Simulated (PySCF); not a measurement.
The cost of calculations on AcS2

AcS2 has 3 atoms, and is taken here with a charge of +1 and with spin multiplicity 1. A run at the CAM-B3LYP level (123 basis functions) needed 6.2 s in PySCF, on 2 threads of an AMD EPYC 9R45 (Zen 5), building on an earlier run. Every run below took under ten seconds.

Neighbour distances: Ac–S 2.62 Å, S–S 2.20 Å. Single points with forces, computed with PySCF 2.14.0. Settings: Ac Stuttgart RSC 1997 with ECP60, S def2-SVP (123 functions); density fitting; started from an earlier run. Hardware for each run: 2 threads of an AMD EPYC 9R45 (Zen 5).

Method     Energy (hartree)  HOMO–LUMO gap (eV)  Wall time
PBE        −1171.27087       1.59                5.2 s
revPBE     −1171.52012       1.63                5.2 s
CAM-B3LYP  −1171.58147       4.97                6.2 s

No ratio to PBE is drawn for CAM-B3LYP, because of a start from an earlier run.

The CAM-B3LYP run was launched with:
    OMP_NUM_THREADS=2 python run.py

Times are wall-clock times, each measured once on a shared host, where other jobs can slow it. The results hold for the settings shown, and need not be converged.
